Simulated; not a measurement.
# How long does PBE0 take for GeSiH5OCl?

GeSiH5OCl has 9 atoms, and is taken here as neutral and with spin multiplicity 1. A geometry optimisation at the PBE0/def2-SVP level (107 basis functions) finished in 50 s, on one NVIDIA H100 GPU and 1 thread of an AMD EPYC 7R13 (Zen 3). Every run below took under a minute.

Neighbour distances at the start include: Ge–Cl 2.19 Å, Ge–Si 2.75 Å, Ge–O 1.81 Å, Si–O 1.66 Å. Geometry optimisations, computed with an electronic-structure code. Settings: def2-SVP (107 functions).
- PBE-D4: 9.0 s on 4 threads of an Arm Neoverse V2; energy −2903.71293 hartree, dipole 2.00 D
- PBE0: 50 s on one NVIDIA H100 GPU and 1 thread of an AMD EPYC 7R13 (Zen 3); energy −2903.83764 hartree, dipole 1.30 D

No cost ratio is given, since the runs differ in hardware and settings.

The PBE0 run was launched with `dft run in.yaml --threads 1 --pin off --events-out ev --progress --plain --max-ram 24576MiB --backend cuda --devices 0, --max-vram 18GiB`.

Each time is the wall time of a single run on a host shared with other jobs, which makes it rough. Other jobs may have used the GPU too. The times of the program are those of a development build of December 2026. Unless noted, its times include a search for a lower state from other starts. Results belong to these settings; their convergence is not shown here.
